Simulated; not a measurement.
Timings for CF3NOSn: PBE and BHLYP

CF3NOSn has 7 atoms, and is taken here with a charge of +1 and with spin multiplicity 2. A run at the BHLYP/def2-mTZVP level (155 basis functions) needed 4.2 s, on 4 threads of an Arm Neoverse V2.

Neighbour distances: Sn–F 1.88 Å, Sn–N 1.96 Å, C–O 1.16 Å, C–N 1.21 Å. Single point with forces, computed with an electronic-structure code. Settings: def2-TZVPD (290 functions); restricted open-shell; core potential. PBE-D4 took 47 s on 4 threads of an Arm Neoverse V2. Result: energy −681.34945 hartree.

Another geometry was used too. Neighbour distances: Sn–F 1.82 to 1.91 Å, Sn–N 1.88 Å, C–O 1.15 Å, C–N 1.12 Å. The geometry need not be a minimum. Single point with forces, run with an electronic-structure code. Settings: def2-mTZVP (155 functions); unrestricted; no search from other starts; core potential. BHLYP took 4.2 s on 4 threads of an Arm Neoverse V2. Result: energy −681.43799 hartree.

The BHLYP/def2-mTZVP run was launched with:
    dft run in.yaml --threads 4 --pin off --events-out ev --progress --plain --max-ram 10444MiB

Times are wall-clock times, each measured once on a shared host, where other jobs can slow it. The program was a development build of December 2026, and later builds may differ in speed. Unless noted, its times include a search for a lower state from other starts. The results hold for the settings shown, and need not be converged.
